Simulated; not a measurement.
# CH6AlClSi: results and run times by method

CH6AlClSi has 10 atoms, and is taken here as neutral and with spin multiplicity 1. A run at the r²SCAN-D4/def2-SVP level (98 basis functions) took 4.8 s, on 2 threads of an AMD EPYC (Zen 3). Every run below took under ten seconds.

Neighbour distances include: Si–Cl 2.15 Å, Al–Cl 2.27 Å, Al–Si 2.58 Å, Si–C 1.92 Å. Single points, run with an electronic-structure code. Each run used 2 threads of an AMD EPYC (Zen 3).

| Method | Basis | Energy (hartree) | Wall time | Notes |
| --- | --- | --- | --- | --- |
| r²SCAN-D4 | def2-SVP (98 functions) | −1033.35341 | 4.8 s | no search from other starts |
| HF | STO-3G (38 functions) | −1020.07003 | 0.98 s |  |

No cost ratio is given, since the runs differ in settings.

The r²SCAN-D4/def2-SVP run was launched with `dft run input.yaml --threads 2 --pin off --max-ram 4350MiB --events-out events.jsonl --progress --plain --runs-dir runs`.

Times are wall-clock times, each measured once on a shared host, where other jobs can slow it. The program was a development build of December 2026, and later builds may differ in speed. Unless noted, its times include a search for a lower state from other starts. Results belong to these settings; their convergence is not shown here.
